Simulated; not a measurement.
# The cost of calculations on CH2F2Si

CH2F2Si has 6 atoms, and is taken here with a charge of +1 and with spin multiplicity 2. A run at the MP2/def2-TZVPP level (163 basis functions) finished in 11 s, on 1 thread of an AMD EPYC (Zen 3). Every run below took under a minute.

Neighbour distances: Si–F 1.59 Å, Si–C 2.02 Å, C–F 1.31 Å, C–H 1.11 Å. Single points, run with an electronic-structure code. Settings: unrestricted. Each run used 1 thread of an AMD EPYC (Zen 3).

| Method | Basis | Energy (hartree) | Correlation energy (hartree) | Wall time | Notes |
| --- | --- | --- | --- | --- | --- |
| PBE0 | def2-TZVPD (178 functions) | −527.91198 | – | 25 s | also forces |
| MP2 | def2-TZVPP (163 functions) | −527.38781 | −0.73037 | 11 s | 8 frozen orbitals |
| CCSD(T) | def2-SVP (70 functions) | −526.84840 | −0.60362 | 20 s | 8 frozen orbitals |

No ratio to PBE0/def2-TZVPD is drawn for MP2/def2-TZVPP or CCSD(T)/def2-SVP, since the runs differ in settings.

Another geometry was used too. Neighbour distances: Si–F 1.58 Å, Si–C 1.99 Å, C–F 1.33 Å, C–H 1.10 Å. Single point, run with an electronic-structure code. Settings: def2-SVP (70 functions); unrestricted; no search from other starts. r²SCAN-D4 took 6.0 s on 1 thread of an AMD EPYC (Zen 3). Result: energy −527.73218 hartree.

The MP2/def2-TZVPP run was launched with `dft run input.yaml --threads 1 --pin off --max-ram 2610MiB --events-out events.jsonl --progress --plain --runs-dir runs`.

Times are wall-clock times, each measured once on a shared host, where other jobs can slow it. The times of the program are those of a development build of December 2026. Unless noted, its times include a search for a lower state from other starts. The results hold for the settings shown, and need not be converged.
